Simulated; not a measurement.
# How long does CCSD(T) take for InSi2HCl2?

InSi2HCl2 has 6 atoms, and is taken here as neutral and with spin multiplicity 1. A run at the CCSD(T)/def2-SVP level (103 basis functions) finished in 35 s, on 1 thread of an AMD EPYC (Zen 3).

Neighbour distances include: In–Cl 2.85 Å, In–Si 3.05 Å, Si–Cl 2.12 to 2.24 Å, Si–Si 2.24 Å. Single points, computed with an electronic-structure code. Settings: core potential. Each one ran with 1 thread of an AMD EPYC (Zen 3).

| Method | Basis | Energy (hartree) | Correlation energy (hartree) | HOMO–LUMO gap (eV) | Dipole (D) | Wall time | Notes |
| --- | --- | --- | --- | --- | --- | --- | --- |
| PBE0 | def2-TZVPD (243 functions) | −1689.71125 | – | 3.71 | 2.47 | 63 s | also forces |
| MP2 | def2-TZVPP (232 functions) | −1687.64623 | −0.88393 | – | – | 46 s | 24 frozen orbitals |
| CCSD(T) | def2-SVP (103 functions) | −1686.83344 | −0.59393 | – | – | 35 s | 24 frozen orbitals |

No ratio to PBE0/def2-TZVPD is drawn for MP2/def2-TZVPP or CCSD(T)/def2-SVP, since the runs differ in settings.

The CCSD(T)/def2-SVP run was launched with `dft run input.yaml --threads 1 --pin off --max-ram 2610MiB --events-out events.jsonl --progress --plain --runs-dir runs`.

Each time is the wall time of a single run on a shared host, where other jobs can slow it. The times of the program are those of a development build of December 2026. Unless noted, its times include a search for a lower state from other starts. The results hold for the settings shown, and need not be converged.
